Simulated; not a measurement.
# P2H4: results and run times by method

P2H4 has 6 atoms, and is taken here with a charge of −1 and with spin multiplicity 2. A run at the CCSD(T)/def2-TZVPD level (122 basis functions) finished in 13 s, on 4 threads of an Arm Neoverse V1, building on an earlier run. Every run below took under a minute.

Neighbour distances: P–P 2.24 Å, P–H 1.42 Å. Single points, computed with an electronic-structure code. Settings: def2-TZVPD (122 functions); unrestricted. Each run used 4 threads of an Arm Neoverse V1.
- PBE-D4 (no search from other starts; started from an earlier run): 2.5 s; energy −684.76623 hartree
- r²SCAN-D4 (no search from other starts; started from an earlier run): 3.6 s; energy −685.02731 hartree
- PBE0-D4: 6.5 s; energy −684.82291 hartree
- CCSD(T) (10 frozen orbitals; no search from other starts; started from an earlier run): 13 s; energy −684.13985 hartree, correlation energy −0.39138 hartree

No ratio to PBE-D4 is drawn for r²SCAN-D4, PBE0-D4 or CCSD(T), because of different settings or a start from an earlier run. The highest filled level lies above zero in at least one run, where the extra charge is then held only by the finite basis.

The CCSD(T) run was launched with `dft run in.yaml --threads 4 --pin off --events-out ev --progress --plain --max-ram 3916MiB`.

Times are wall-clock times, each measured once on a host shared with other jobs, which makes it rough. The program was a development build of December 2026, and later builds may differ in speed. Unless noted, its times include a search for a lower state from other starts. The results hold for the settings shown, and need not be converged.
